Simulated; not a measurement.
# C4H6CrS4 at 3 levels of theory: results, times and hardware

C4H6CrS4 has 15 atoms, and is taken here with a charge of +1 and with spin multiplicity 4, which need not be its ground state. A run at the PBE0-D4/def2-TZVP level (353 basis functions) finished in 3.2 min, on 8 threads of an Arm Neoverse V2. Every run below took under five minutes.

Neighbour distances include: Cr–S 2.20 to 2.33 Å, S–S 1.96 Å, Cr–C 2.52 to 2.54 Å, C–S 1.73 Å. Single points, computed with an electronic-structure code. Settings: unrestricted. Hardware for each run: 8 threads of an Arm Neoverse V2.
- r²SCAN-D4 (def2-SVP, 189 functions; no search from other starts): 9.3 s; energy −2792.15556 hartree
- HF (STO-3G, 80 functions): 25 s; energy −2758.19312 hartree

No cost ratio is given, since the runs differ in settings. ⟨S²⟩ of the unrestricted determinant reaches 4.88, against 3.75 for a pure spin state.

Another geometry was used too. Neighbour distances include: Cr–S 2.20 to 2.34 Å, S–S 2.01 Å, Cr–C 2.56 Å, C–S 1.74 Å. Single point, computed with an electronic-structure code. Settings: def2-TZVP (353 functions); unrestricted. PBE0-D4 took 3.2 min on 8 threads of an Arm Neoverse V2. Result: energy −2792.28042 hartree.

⟨S²⟩ of the unrestricted determinant reaches 4.38, against 3.75 for a pure spin state.

The PBE0-D4/def2-TZVP run was launched with `dft run input.yaml --threads 8 --pin off --max-ram 27840MiB --events-out events.jsonl --progress --plain --runs-dir runs`.

Each time is the wall time of a single run on a host shared with other jobs, which makes it rough. The program was a development build of December 2026, and later builds may differ in speed. Unless noted, its times include a search for a lower state from other starts. Results belong to these settings; their convergence is not shown here.
